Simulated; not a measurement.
The cost of calculations on CH3GaOSe

CH3GaOSe has 7 atoms, and is taken here as neutral and with spin multiplicity 1. A run at the CCSD(T)/def2-TZVPP level (200 basis functions) took 98 s, on 4 threads of an Arm Neoverse V1. Every run below took under five minutes.

Neighbour distances include: C–Se 1.90 Å, C–O 1.20 Å, Se–H 1.47 Å, Ga–H 1.67 Å. No bond of normal length joins CH2OSe and GaH, which come within 2.47 Å. Single points, run with an electronic-structure code. Hardware for each run: 4 threads of an Arm Neoverse V1.

Method     Basis                       Energy (hartree)  Correlation energy (hartree)  HOMO–LUMO gap (eV)  Dipole (D)  Wall time  Notes
LDA        def2-TZVPP (200 functions)  −4434.18928       –                             1.31                –           1.3 s
BLYP-D4    def2-TZVPP (200 functions)  −4441.65095       –                             1.46                –           2.1 s
B97M-V     def2-TZVPP (200 functions)  −4440.71559       –                             1.89                –           7.0 s
r²SCAN-D4  def2-TZVPP (200 functions)  −4441.45960       –                             1.81                4.37        3.7 s      also forces
HSE06-D4   def2-TZVPP (200 functions)  −4440.87685       –                             2.62                –           2.8 s
LC-ωPBE    def2-TZVPP (200 functions)  −4440.87439       –                             8.19                –           2.3 s
PBE0-D4    def2-TZVPP (200 functions)  −4440.88005       –                             3.40                –           2.7 s
PBE-QIDH   def2-TZVPP (200 functions)  −4440.19385       –                             –                   –           4.9 s      20 frozen orbitals
MP2        def2-QZVPP (382 functions)  −4439.11978       −1.45610                      –                   –           20 s       20 frozen orbitals
RPA@PBE    def2-TZVPP (200 functions)  −4438.86550       −1.37083                      –                   –           5.0 s      20 frozen orbitals
CCSD(T)    def2-TZVPP (200 functions)  −4438.50223       −0.93142                      –                   –           98 s       20 frozen orbitals

On like hardware and at like settings, PBE-QIDH/def2-TZVPP took about 3.8 times as long as LDA/def2-TZVPP, RPA@PBE/def2-TZVPP about 3.9 times and CCSD(T)/def2-TZVPP about 75 times. No ratio to LDA/def2-TZVPP is drawn for r²SCAN-D4/def2-TZVPP or MP2/def2-QZVPP, since the runs differ in settings.

The CCSD(T)/def2-TZVPP run was launched with:
    dft run in.yaml --threads 4 --pin off --events-out ev --progress --plain --max-ram 10444MiB

Each time is the wall time of a single run on a shared host, where other jobs can slow it. The program was a development build of December 2026, and later builds may differ in speed. Unless noted, its times include a search for a lower state from other starts. The results hold for the settings shown, and need not be converged.
